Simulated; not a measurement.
# How long does r²SCAN take for Si3H2F2?

Si3H2F2 (SMILES F[Si][SiH]=[SiH]F) has 7 atoms, and is taken here as neutral and with spin multiplicity 1. A run at the r²SCAN-D4/def2-SVP level (92 basis functions) needed 3.3 s, on 1 thread of an Arm Neoverse V2.

Neighbour distances: Si–Si 2.22 Å, Si–F 1.64 to 1.66 Å, Si–H 1.46 to 1.51 Å. Single points, computed with an electronic-structure code. Each run used 1 thread of an Arm Neoverse V2.

| Method | Basis | Energy (hartree) | HOMO–LUMO gap (eV) | Wall time | Notes |
| --- | --- | --- | --- | --- | --- |
| r²SCAN-D4 | def2-SVP (92 functions) | −1068.76736 | 1.87 | 3.3 s | no search from other starts |
| HF | STO-3G (39 functions) | −1053.90516 | – | 0.30 s |  |

No ratio is drawn from the two times, since the runs differ in settings.

The r²SCAN-D4/def2-SVP run was launched with `dft run input.yaml --threads 1 --pin off --max-ram 2610MiB --events-out events.jsonl --progress --plain --runs-dir runs`.

Each time is the wall time of a single run on a host shared with other jobs, which makes it rough. The times of the program are those of a development build of December 2026. Unless noted, its times include a search for a lower state from other starts. The results hold for the settings shown, and need not be converged.
